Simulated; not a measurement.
# How long does CCSD(T) take for C4H11GeN?

C4H11GeN (SMILES N[C]1([GeH3])CCC1) has 17 atoms, and is taken here as neutral and with spin multiplicity 1. A run at the CCSD(T)/def2-SVP level (157 basis functions) finished in 2.7 min, on 2 threads of an AMD EPYC (Zen 3). Every run below took under five minutes.

Neighbour distances include: Ge–C 2.00 Å, C–N 1.46 Å, C–C 1.55 Å, Ge–H 1.55 Å. Single points, run with an electronic-structure code. Each run used 2 threads of an AMD EPYC (Zen 3).

| Method | Basis | Energy (hartree) | Correlation energy (hartree) | Wall time | Notes |
| --- | --- | --- | --- | --- | --- |
| MP2 | def2-TZVPP (357 functions) | −2288.88635 | −1.16827 | 40 s | 14 frozen orbitals |
| CCSD(T) | def2-SVP (157 functions) | −2288.29132 | −1.06980 | 2.7 min | 14 frozen orbitals |

No cost ratio is given, since the runs differ in settings.

Another geometry was used too. Neighbour distances include: Ge–C 2.01 Å, C–N 1.45 Å, C–C 1.53 to 1.54 Å, Ge–H 1.50 Å. Single point, run with an electronic-structure code. Settings: def2-SVP (157 functions); no search from other starts. r²SCAN-D4 took 6.6 s on 2 threads of an AMD EPYC (Zen 3). Result: energy −2290.20031 hartree, HOMO–LUMO gap 5.71 eV.

The CCSD(T)/def2-SVP run was launched with `dft run input.yaml --threads 2 --pin off --max-ram 5220MiB --events-out events.jsonl --progress --plain --runs-dir runs`.

Times are wall-clock times, each measured once on a host shared with other jobs, which makes it rough. The times of the program are those of a development build of December 2026. Unless noted, its times include a search for a lower state from other starts. Results belong to these settings; their convergence is not shown here.
